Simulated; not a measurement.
The cost of calculations on BSbH4O

BSbH4O has 7 atoms, and is taken here with a charge of +1 and with spin multiplicity 2. A run at the B97/def2-TZVPP level (168 basis functions) took 76 s, on 2 threads of an Arm Neoverse V1. Every run below took under five minutes.

Neighbour distances: B–O 1.68 Å, O–H 1.20 Å. No bond of normal length joins its 5 pieces, which come within 1.50 Å. The geometry need not be a minimum. Single point with forces, run with an electronic-structure code. Settings: def2-TZVPP (168 functions); restricted open-shell; core potential. B97 took 76 s on 2 threads of an Arm Neoverse V1. Result: energy −342.27530 hartree.

Another geometry was used too. Neighbour distances include: B–Sb 2.17 Å, B–O 1.31 Å, Sb–H 1.53 to 1.70 Å, O–H 1.19 Å. The geometry need not be a minimum. Single point with forces, computed with an electronic-structure code. Settings: def2-SVP (74 functions); unrestricted; density fitting; core potential. r²SCAN0 took 3.9 s on 2 threads of an Arm Neoverse V1. Result: energy −342.28855 hartree.

The B97/def2-TZVPP run was launched with:
    dft run in.yaml --threads 2 --pin off --events-out ev --progress --plain --max-ram 4352MiB

Each time is the wall time of a single run on a shared host, where other jobs can slow it. The program was a development build of December 2026, and later builds may differ in speed. Unless noted, its times include a search for a lower state from other starts. The results hold for the settings shown, and need not be converged.
